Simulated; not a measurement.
# How long does CCSD(T) take for CuSi2H4Cl?

CuSi2H4Cl (SMILES [SiH2+][Cu-][SiH2]Cl) has 8 atoms, and is taken here as neutral and with spin multiplicity 1. A run at the CCSD(T)/def2-SVP level (105 basis functions) took 16 s, on 2 threads of an Arm Neoverse V2. Every run below took under a minute.

Neighbour distances: Cu–Si 2.21 to 2.30 Å, Si–Cl 2.11 Å, Si–H 1.50 to 1.51 Å. Single points, computed with an electronic-structure code. Each run used 2 threads of an Arm Neoverse V2.
- MP2 (def2-TZVPP, 246 functions; 20 frozen orbitals): 11 s; energy −2679.96288 hartree, correlation energy −1.32869 hartree
- CCSD(T) (def2-SVP, 105 functions; 20 frozen orbitals): 16 s; energy −2678.81893 hartree, correlation energy −0.77661 hartree

No cost ratio is given, since the runs differ in settings.

Another geometry was used too. Neighbour distances: Cu–Si 2.28 to 2.36 Å, Si–Cl 2.14 Å, Si–H 1.49 Å. Single point, run with an electronic-structure code. Settings: def2-SVP (105 functions); no search from other starts. r²SCAN-D4 took 2.4 s on 2 threads of an Arm Neoverse V2. Result: energy −2681.44133 hartree, HOMO–LUMO gap 0.52 eV.

The CCSD(T)/def2-SVP run was launched with `dft run input.yaml --threads 2 --pin off --max-ram 4350MiB --events-out events.jsonl --progress --plain --runs-dir runs`.

Each time is the wall time of a single run on a host shared with other jobs, which makes it rough. The program was a development build of December 2026, and later builds may differ in speed. Unless noted, its times include a search for a lower state from other starts. The results hold for the settings shown, and need not be converged.
